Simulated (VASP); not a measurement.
# The cost of calculations on Zn2O

The system is a crystal of composition Zn2O. A run at the r²SCAN level (3 atoms, 12×12×12 k mesh) needed 29 min in VASP, with 1 MPI rank on an Intel Xeon.

Cell: 3 atoms, space group R-3m, edges of 5.209 Å, angles of 34.5°, 13.50 Å³ per atom. Single points with forces and stress, computed with VASP 6.6.1. Settings: a 12×12×12 k mesh; no spin polarisation.

| Method | Basis | Gap (eV) | Pressure (GPa) | Largest force (eV/Å) | Wall time | Hardware | Notes |
| --- | --- | --- | --- | --- | --- | --- | --- |
| PBE | PAW (O, Zn), 520 eV | none | 0.5 | 0.032 | 10 min | 1 MPI rank, Intel Xeon Platinum 8259CL (Cascade Lake) |  |
| r²SCAN | PAW (O, Zn), 660 eV | none | −4.4 | 0.082 | 29 min | 1 MPI rank, Intel Xeon | also fields on a grid |

No ratio is drawn from the two times, since the runs differ in hardware and settings. The time of r²SCAN includes a first step with PBE, which took 5.6 min.

Each step of the r²SCAN run was launched with `mpirun -np 1 vasp_std > vasp.out`.

Each time is the wall time of a single run on a shared host, where other jobs can slow it. The results hold for the settings shown, and need not be converged.
